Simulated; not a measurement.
# Si3O5 at 8 levels of theory: results, times and hardware

Si3O5 has 8 atoms, and is taken here as neutral and with spin multiplicity 1. A run at the CCSD(T)/def2-SVP level (124 basis functions) took 14 s, on 4 threads of an Arm Neoverse V2, building on an earlier run. Every run below took under a minute.

Neighbour distances: Si–O 1.54 to 1.71 Å. Single points, run with an electronic-structure code. Settings: no search from other starts; started from an earlier run. Each one ran with 4 threads of an Arm Neoverse V2.

| Method | Basis | Energy (hartree) | Correlation energy (hartree) | HOMO–LUMO gap (eV) | Dipole (D) | Wall time | Notes |
| --- | --- | --- | --- | --- | --- | --- | --- |
| LDA | def2-TZVP (266 functions) | −1239.00686 | – | 3.55 | – | 1.9 s |  |
| PBE-D4 | def2-TZVP (266 functions) | −1244.27434 | – | 3.52 | – | 3.1 s |  |
| r²SCAN-D4 | def2-TZVP (266 functions) | −1244.83196 | – | 3.92 | – | 6.5 s |  |
| HSE06-D4 | def2-TZVP (266 functions) | −1244.28532 | – | 4.99 | 4.57 | 8.5 s | also forces |
| PBE0-D4 | def2-TZVP (266 functions) | −1244.31999 | – | 5.77 | – | 7.0 s |  |
| MP2 | def2-TZVP (266 functions) | −1243.05567 | −1.46542 | – | – | 6.0 s | 20 frozen orbitals |
| RPA@PBE | def2-TZVP (266 functions) | −1243.68438 | −2.21922 | – | – | 8.5 s | 20 frozen orbitals |
| CCSD(T) | def2-SVP (124 functions) | −1241.96879 | −1.20429 | – | – | 14 s | 20 frozen orbitals |

No ratio to PBE-D4/def2-TZVP is drawn for the higher levels, because of different settings or a start from an earlier run.

The CCSD(T)/def2-SVP run was launched with `dft run in.yaml --threads 4 --pin off --events-out ev --progress --plain --max-ram 4787MiB`.

Times are wall-clock times, each measured once on a host shared with other jobs, which makes it rough. The times of the program are those of a development build of December 2026. The results hold for the settings shown, and need not be converged.
